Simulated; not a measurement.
# Mo5Se10 at 5 levels of theory: results, times and hardware

Mo5Se10 has 15 atoms, and is taken here with a charge of −1 and with spin multiplicity 2. A run at the PBE0-D4/def2-SVP level (475 basis functions) finished in 23 s, on one NVIDIA H100 GPU and 2 threads of an AMD EPYC 7R13 (Zen 3), building on an earlier run.

Neighbour distances: Mo–Mo 2.23 to 3.05 Å, Mo–Se 2.25 to 2.94 Å. Single points, run with an electronic-structure code. Settings: unrestricted. Hardware for each run: one NVIDIA H100 GPU and 2 threads of an AMD EPYC 7R13 (Zen 3).
- PBE-D4 (def2-SVP, 475 functions; density fitting; core potential; started from an earlier run): 39 s; energy −24351.16160 hartree
- revPBE-D4 (def2-SVP, 475 functions; no search from other starts; density fitting; core potential; started from an earlier run): 8.0 s; energy −24352.92117 hartree
- r²SCAN-D4 (def2-SVP, 475 functions; no search from other starts; density fitting; core potential; started from an earlier run): 10 s; energy −24354.66005 hartree
- HF (STO-3G, 315 functions; no search from other starts): 27 s; energy −43416.30727 hartree
- PBE0-D4 (def2-SVP, 475 functions; no search from other starts; density fitting; core potential; started from an earlier run): 23 s; energy −24351.57968 hartree

No ratio to PBE-D4/def2-SVP is drawn for r²SCAN-D4/def2-SVP or PBE0-D4/def2-SVP, since the runs differ in settings. ⟨S²⟩ of the unrestricted determinant reaches 6.88, against 0.75 for a pure spin state.

The PBE0-D4/def2-SVP run was launched with `dft run in.yaml --threads 2 --pin off --events-out ev --progress --plain --max-ram 22528MiB --backend cuda --devices 0, --max-vram 18GiB`.

Times are wall-clock times, each measured once on a shared host, where other jobs can slow it. Other jobs may have used the GPU too. The times of the program are those of a development build of December 2026. Unless noted, its times include a search for a lower state from other starts. Results belong to these settings; their convergence is not shown here.
